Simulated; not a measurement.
# How long does CCSD(T) take for AlSiH4SF?

AlSiH4SF (SMILES F[SiH2][S][AlH2]) has 8 atoms, and is taken here as neutral and with spin multiplicity 1. A run at the CCSD(T)/def2-TZVPP level (213 basis functions) needed 76 s, on 2 threads of an Arm Neoverse V1.

Neighbour distances include: Si–S 2.12 Å, Al–S 2.19 Å, Si–F 1.60 Å, Si–H 1.48 Å. Single points, computed with an electronic-structure code. Each run used 2 threads of an Arm Neoverse V1.

| Method | Basis | Energy (hartree) | Correlation energy (hartree) | HOMO–LUMO gap (eV) | Dipole (D) | Wall time | Notes |
| --- | --- | --- | --- | --- | --- | --- | --- |
| LDA | def2-TZVPP (213 functions) | −1028.30365 | – | 4.50 | – | 1.6 s |  |
| revPBE-D4 | def2-TZVPP (213 functions) | −1032.34774 | – | 4.68 | – | 2.6 s |  |
| B97M-V | def2-TZVPP (213 functions) | −1032.29519 | – | 5.12 | – | 12 s |  |
| r²SCAN-D4 | def2-TZVPP (213 functions) | −1032.43718 | – | 5.22 | 1.16 | 7.5 s | also forces |
| CAM-B3LYP-D4 | def2-TZVPP (213 functions) | −1032.56276 | – | 8.74 | – | 4.5 s |  |
| HSE06-D4 | def2-TZVPP (213 functions) | −1032.06316 | – | 5.77 | – | 4.2 s |  |
| PBE0-D4 | def2-TZVPP (213 functions) | −1032.08786 | – | 6.54 | – | 3.7 s |  |
| B2PLYP | def2-TZVPP (213 functions) | −1032.14017 | – | – | – | 6.5 s | 16 frozen orbitals |
| MP2 | def2-QZVPP (387 functions) | −1031.07315 | −0.68262 | – | – | 20 s | 16 frozen orbitals |
| RPA@PBE | def2-TZVPP (213 functions) | −1031.36848 | −1.06925 | – | – | 6.0 s | 16 frozen orbitals |
| CCSD(T) | def2-TZVPP (213 functions) | −1031.05148 | −0.69339 | – | – | 76 s | 16 frozen orbitals |

On like hardware and at like settings, B2PLYP/def2-TZVPP took about 3.9 times as long as LDA/def2-TZVPP, RPA@PBE/def2-TZVPP about 3.6 times and CCSD(T)/def2-TZVPP about 46 times. No ratio to LDA/def2-TZVPP is drawn for r²SCAN-D4/def2-TZVPP or MP2/def2-QZVPP, since the runs differ in settings.

The CCSD(T)/def2-TZVPP run was launched with `dft run in.yaml --threads 2 --pin off --events-out ev --progress --plain --max-ram 4352MiB`.

Each time is the wall time of a single run on a host shared with other jobs, which makes it rough. The program was a development build of December 2026, and later builds may differ in speed. Unless noted, its times include a search for a lower state from other starts. Results belong to these settings; their convergence is not shown here.
